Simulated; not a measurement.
# C5H12Be at 2 levels of theory: results, times and hardware

C5H12Be has 18 atoms, and is taken here as neutral and with spin multiplicity 1. A run at the r²SCAN-D4/def2-SVP level (139 basis functions) finished in 3.9 s, on 2 threads of an Arm Neoverse V1. Every run below took under ten seconds.

Neighbour distances: C–C 1.52 to 1.54 Å, Be–C 1.72 to 2.11 Å, C–H 1.09 to 1.10 Å, Be–H 1.29 Å. Single points, run with an electronic-structure code. Hardware for each run: 2 threads of an Arm Neoverse V1.
- r²SCAN-D4 (def2-SVP, 139 functions; no search from other starts): 3.9 s; energy −212.16202 hartree
- HF (STO-3G, 42 functions): 0.26 s; energy −208.42631 hartree

No ratio is drawn from the two times, since the runs differ in settings.

The r²SCAN-D4/def2-SVP run was launched with `dft run input.yaml --threads 2 --pin off --max-ram 4350MiB --events-out events.jsonl --progress --plain --runs-dir runs`.

Each time is the wall time of a single run on a host shared with other jobs, which makes it rough. The times of the program are those of a development build of December 2026. Unless noted, its times include a search for a lower state from other starts. Results belong to these settings; their convergence is not shown here.
